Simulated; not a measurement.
# How long does CCSD(T) take for C2H10Si?

C2H10Si has 13 atoms, and is taken here as neutral and with spin multiplicity 1. A run at the CCSD(T)/def2-TZVPP level (244 basis functions) needed 35 s, on 4 threads of an Intel Xeon Platinum 8488C (Sapphire Rapids).

Neighbour distances include: Si–C 1.88 Å, C–C 1.53 Å, Si–H 1.49 Å, C–H 1.09 to 1.10 Å. No bond of normal length joins C2H8Si and H2, which come within 2.82 Å. The geometry need not be a minimum. Single points, run with an electronic-structure code. Each run used 4 threads of an Intel Xeon Platinum 8488C (Sapphire Rapids).

| Method | Basis | Energy (hartree) | Correlation energy (hartree) | HOMO–LUMO gap (eV) | Wall time | Notes |
| --- | --- | --- | --- | --- | --- | --- |
| BLYP-D4 | def2-TZVPP (244 functions) | −371.67558 | – | – | 1.1 s |  |
| PBE-D4 | def2-TZVPP (244 functions) | −371.44919 | – | – | 1.1 s |  |
| B97M-V | def2-TZVPP (244 functions) | −371.65475 | – | – | 3.8 s |  |
| r²SCAN-D4 | def2-TZVPP (244 functions) | −371.64457 | – | – | 1.8 s |  |
| HF | STO-3G (29 functions) | −366.19672 | – | – | 0.10 s |  |
| B3LYP-D4 | def2-TZVPP (244 functions) | −371.77796 | – | – | 1.4 s |  |
| PBE0-D4 | def2-TZVPP (244 functions) | −371.50124 | – | 9.24 | 1.4 s |  |
| ωB97M-V | def2-TZVPP (244 functions) | −371.62986 | – | – | 3.5 s |  |
| PBE-QIDH | def2-TZVPP (244 functions) | −371.40352 | – | – | 2.8 s | 7 frozen orbitals |
| MP2 | def2-QZVPP (484 functions) | −371.06938 | −0.55775 | – | 12 s | 7 frozen orbitals |
| RPA@PBE | def2-TZVPP (244 functions) | −371.43165 | −0.97024 | – | 2.6 s | 7 frozen orbitals |
| CCSD(T) | def2-TZVPP (244 functions) | −371.09886 | −0.60091 | – | 35 s | 7 frozen orbitals |

On like hardware and at like settings, PBE-QIDH/def2-TZVPP took about 2.4 times as long as PBE-D4/def2-TZVPP, RPA@PBE/def2-TZVPP about 2.2 times and CCSD(T)/def2-TZVPP about 30 times. No ratio to PBE-D4/def2-TZVPP is drawn for MP2/def2-QZVPP, since the runs differ in settings.

The CCSD(T)/def2-TZVPP run was launched with `dft run in.yaml --threads 4 --pin off --events-out ev --progress --plain --max-ram 9574MiB`.

Each time is the wall time of a single run on a shared host, where other jobs can slow it. The times of the program are those of a development build of December 2026. Unless noted, its times include a search for a lower state from other starts. Results belong to these settings; their convergence is not shown here.
